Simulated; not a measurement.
# The cost of calculations on CH3BSi

CH3BSi has 6 atoms, and is taken here as neutral and with spin multiplicity 1. A run at the CCSD(T)/def2-TZVPP level (146 basis functions) finished in 11 s, on 2 threads of an Arm Neoverse V2. Every run below took under a minute.

Neighbour distances include: Si–C 1.73 Å, B–Si 1.82 Å, B–C 1.41 Å, Si–H 1.49 Å. No bond of normal length joins CHBSi and H2, which come within 2.96 Å. Single points, computed with an electronic-structure code. Settings: def2-TZVPP (146 functions). Hardware for each run: 2 threads of an Arm Neoverse V2.
- PBE-D4: 1.1 s; energy −353.79740 hartree
- r²SCAN-D4: 2.5 s; energy −353.96520 hartree
- B3LYP-D4: 1.4 s; energy −354.06890 hartree
- PBE0-D4: 1.5 s; energy −353.82235 hartree, HOMO–LUMO gap 3.46 eV
- ωB97M-V: 4.6 s; energy −353.98109 hartree
- CCSD(T) (7 frozen orbitals): 11 s; energy −353.43454 hartree, correlation energy −0.44190 hartree

At the same numerical settings on the same kind of machine, r²SCAN-D4 took about 2.4 times as long as PBE-D4, ωB97M-V about 4.4 times and CCSD(T) about 10 times.

The CCSD(T) run was launched with `dft run in.yaml --threads 2 --pin off --events-out ev --progress --plain --max-ram 4352MiB`.

Times are wall-clock times, each measured once on a shared host, where other jobs can slow it. The times of the program are those of a development build of December 2026. Unless noted, its times include a search for a lower state from other starts. The results hold for the settings shown, and need not be converged.
